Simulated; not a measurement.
# BH2OF: results and run times by method

BH2OF (SMILES B=O.F) has 5 atoms, and is taken here as neutral and with spin multiplicity 1. A run at the r²SCAN-D4/def2-SVP level (52 basis functions) finished in 0.42 s, on 1 thread of an Intel Xeon 6975P-C (Granite Rapids).

Neighbour distances: B–O 1.19 Å, F–H 0.95 Å, B–H 1.14 Å. No bond of normal length joins BHO and HF, which come within 1.63 Å. Single points, run with an electronic-structure code. Hardware for each run: 1 thread of an Intel Xeon 6975P-C (Granite Rapids).
- r²SCAN-D4 (def2-SVP, 52 functions; no search from other starts): 0.42 s; energy −200.89458 hartree, HOMO–LUMO gap 6.58 eV
- HF (STO-3G, 17 functions): 0.06 s; energy −197.40547 hartree

No ratio is drawn from the two times, since the runs differ in settings.

The r²SCAN-D4/def2-SVP run was launched with `dft run input.yaml --threads 1 --pin off --max-ram 2610MiB --events-out events.jsonl --progress --plain --runs-dir runs`.

Times are wall-clock times, each measured once on a host shared with other jobs, which makes it rough. The times of the program are those of a development build of December 2026. Unless noted, its times include a search for a lower state from other starts. Results belong to these settings; their convergence is not shown here.
